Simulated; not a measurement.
# Timings for NaNHSF: HF and r²SCAN

NaNHSF has 5 atoms, and is taken here as neutral and with spin multiplicity 1. A run at the r²SCAN-D4/def2-SVP level (66 basis functions) took 2.2 s, on 1 thread of an Arm Neoverse V1.

Neighbour distances include: Na–S 2.63 Å, N–S 1.45 Å, Na–F 1.86 Å, Na–N 2.14 Å. Single points, run with an electronic-structure code. Hardware for each run: 1 thread of an Arm Neoverse V1.

| Method | Basis | Energy (hartree) | Wall time | Notes |
| --- | --- | --- | --- | --- |
| r²SCAN-D4 | def2-SVP (66 functions) | −715.19252 | 2.2 s | no search from other starts |
| HF | STO-3G (29 functions) | −705.15871 | 0.16 s |  |

No ratio is drawn from the two times, since the runs differ in settings.

The r²SCAN-D4/def2-SVP run was launched with `dft run input.yaml --threads 1 --pin off --max-ram 2610MiB --events-out events.jsonl --progress --plain --runs-dir runs`.

Times are wall-clock times, each measured once on a host shared with other jobs, which makes it rough. The times of the program are those of a development build of December 2026. Unless noted, its times include a search for a lower state from other starts. Results belong to these settings; their convergence is not shown here.
